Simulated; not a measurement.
# How long does r²SCAN take for CsBrF6?

The system is a crystal of composition CsBrF6. A relaxation of cell and atoms at the r²SCAN+rVV10 level (8 atoms, 4×4×4 k mesh) finished in 28 s, on 2 threads of an AMD EPYC 7R13 (Zen 3).

Starting cell: 8 atoms, space group R-3m, edges of 5.373 Å, angles of 97.4°, 18.86 Å³ per atom. Relaxation of cell and atoms, run with an electronic-structure code. Further output: fields on a grid. Settings: plane waves to 500 eV with PAW; a 4×4×4 k mesh; no spin polarisation. r²SCAN+rVV10 took 28 s on 2 threads of an AMD EPYC 7R13 (Zen 3). Result: relaxed volume 17.74 Å³/atom, gap 4.26 eV.

Starting cell: 8 atoms, space group R-3m, edges of 5.262 Å, angles of 97.9°, 17.64 Å³ per atom. Relaxation of cell and atoms, computed with an electronic-structure code. Settings: plane waves to 420 eV with PAW; a 4×4×4 k mesh; no spin polarisation. PBEsol took 15 s on 2 threads of an AMD EPYC 7R13 (Zen 3). Result: relaxed volume 18.86 Å³/atom, gap 4.06 eV.

The r²SCAN+rVV10 run was launched with `dft run input.yaml --threads 2 --pin off --max-ram 29491MiB --backend cpu --events-out ev --progress --plain --runs-dir out`.

Each time is the wall time of a single run on a host shared with other jobs, which makes it rough. The times of the program are those of a development build of December 2026. Gaps are read on the k mesh, which can miss the band edges. The results hold for the settings shown, and need not be converged.
